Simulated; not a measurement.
# TaAl30O48: results and run times by method

The system is a supercell of composition TaAl30O48 with a charge of −1 per cell. A run at the HSE06 level (79 atoms, 1×1×1 k mesh) finished in 9.3 s, on one NVIDIA H100 GPU and 4 threads of an AMD EPYC 7R13 (Zen 3). Every run below took under ten seconds.

Cell: 79 atoms, edges of 10.361 Å, angles of 55.3°, 8.87 Å³ per atom. Single points with forces, run with an electronic-structure code. Settings: no spin polarisation. Hardware for each run: one NVIDIA H100 GPU and 4 threads of an AMD EPYC 7R13 (Zen 3).

| Method | Basis | k mesh | Gap (eV) | Largest force (eV/Å) | Wall time |
| --- | --- | --- | --- | --- | --- |
| PBE | PAW (an earlier set), 420 eV | 1×1×1 shifted | 3.51 | 0.030 | 4.5 s |
| r²SCAN | PAW (an earlier set), 500 eV | 1×1×1 | 3.90 | 0.280 | 5.5 s |
| HSE06 | PAW (an earlier set), 420 eV | 1×1×1 | 5.15 | 0.380 | 9.3 s |

No ratio to PBE is drawn for r²SCAN or HSE06, since the runs differ in settings.

Times are wall-clock times, each measured once on a shared host, where other jobs can slow it. Other jobs may have used the GPU too. The times of the program are those of a development build of December 2026. Gaps lie between the cell's highest filled and lowest empty level on the k mesh. The 1×1×1 mesh is coarse, and a denser one would cost more. Results belong to these settings; their convergence is not shown here.
